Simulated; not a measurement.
Timings for Ca32SbF63: PBEsol and HSE06

The system is a supercell of composition Ca32SbF63. A run at the HSE06 level (96 atoms, 1×1×1 shifted k mesh) took 2.1 min, on one NVIDIA H100 GPU and 4 threads of an AMD EPYC 7R13 (Zen 3). Every run below took under five minutes.

Cell: 96 atoms, edges of 10.843 Å, angles of 90°, 13.28 Å³ per atom. Single point with forces, populations and analysis of states, run with an electronic-structure code. Settings: plane waves to 420 eV with PAW; a 1×1×1 shifted k mesh; spin-polarised; symmetry off. HSE06 took 2.1 min on one NVIDIA H100 GPU and 4 threads of an AMD EPYC 7R13 (Zen 3). Result: gap 1.71 eV, largest force 0.076 eV/Å, net moment 2.00 μB.

Starting cell: 96 atoms, edges of 10.843 Å, angles of 90°, 13.28 Å³ per atom. Its atoms' positions may differ from those above. Relaxation of the atoms, computed with an electronic-structure code. Further output: populations. Settings: plane waves to 420 eV with PAW; a 1×1×1 shifted k mesh; spin-polarised; symmetry off. PBEsol took 60 s on one NVIDIA H100 GPU and 4 threads of an AMD EPYC 7R13 (Zen 3). Result: gap 0.59 eV, net moment 2.00 μB.

The HSE06 run was launched with:
    dft run in.yaml --threads 4 --pin off --max-ram 42750MiB --runs-dir r --events-out ev --progress --plain --backend cuda --devices 0, --max-vram 37GiB

Each time is the wall time of a single run on a host shared with other jobs, which makes it rough. Other jobs may have used the GPU too. The times of the program are those of a development build of December 2026. With spin, its times can include a search for a lower state. Gaps lie between the cell's highest filled and lowest empty level on the k mesh. The results hold for the settings shown, and need not be converged.
